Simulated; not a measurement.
# What HF and r²SCAN cost for LiSiNH2Te

LiSiNH2Te has 6 atoms, and is taken here as neutral and with spin multiplicity 1. A run at the r²SCAN-D4/def2-SVP level (77 basis functions) took 2.3 s, on 1 thread of an Arm Neoverse V2. Every run below took under ten seconds.

Neighbour distances include: Si–Te 2.33 Å, Li–Te 2.67 Å, Si–N 1.61 Å, Li–Si 2.75 Å. Single points, run with an electronic-structure code. Hardware for each run: 1 thread of an Arm Neoverse V2.

| Method | Basis | Energy (hartree) | Wall time | Notes |
| --- | --- | --- | --- | --- |
| r²SCAN-D4 | def2-SVP (77 functions) | −620.83002 | 2.3 s | no search from other starts; core potential |
| HF | STO-3G (48 functions) | −6894.90994 | 0.48 s |  |

No cost ratio is given, since the runs differ in settings.

The r²SCAN-D4/def2-SVP run was launched with `dft run input.yaml --threads 1 --pin off --max-ram 2610MiB --events-out events.jsonl --progress --plain --runs-dir runs`.

Times are wall-clock times, each measured once on a host shared with other jobs, which makes it rough. The times of the program are those of a development build of December 2026. Unless noted, its times include a search for a lower state from other starts. Results belong to these settings; their convergence is not shown here.
